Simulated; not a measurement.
# CH4BS at 6 levels of theory: results, times and hardware

CH4BS has 7 atoms, and is taken here as neutral and with spin multiplicity 2. A run at the CCSD(T)/def2-TZVPP level (160 basis functions) took 56 s, on 2 threads of an Arm Neoverse V2. Every run below took under a minute.

Neighbour distances: B–S 1.74 Å, B–C 1.57 Å, C–H 1.09 to 1.10 Å, B–H 1.21 Å. Single points, computed with an electronic-structure code. Settings: def2-TZVPP (160 functions); unrestricted. Each one ran with 2 threads of an Arm Neoverse V2.

| Method | Energy (hartree) | Correlation energy (hartree) | Wall time | Notes |
| --- | --- | --- | --- | --- |
| PBE-D4 | −463.31085 | – | 2.2 s |  |
| r²SCAN-D4 | −463.51247 | – | 5.5 s |  |
| B3LYP-D4 | −463.61615 | – | 2.9 s |  |
| PBE0-D4 | −463.35759 | – | 3.0 s |  |
| ωB97M-V | −463.51481 | – | 13 s |  |
| CCSD(T) | −462.94581 | −0.48813 | 56 s | 7 frozen orbitals |

No ratio to PBE-D4 is drawn for the higher levels, because of different settings or searches for a lower state.

The CCSD(T) run was launched with `dft run in.yaml --threads 2 --pin off --events-out ev --progress --plain --max-ram 4352MiB`.

Times are wall-clock times, each measured once on a host shared with other jobs, which makes it rough. The times of the program are those of a development build of December 2026. Unless noted, its times include a search for a lower state from other starts. Results belong to these settings; their convergence is not shown here.
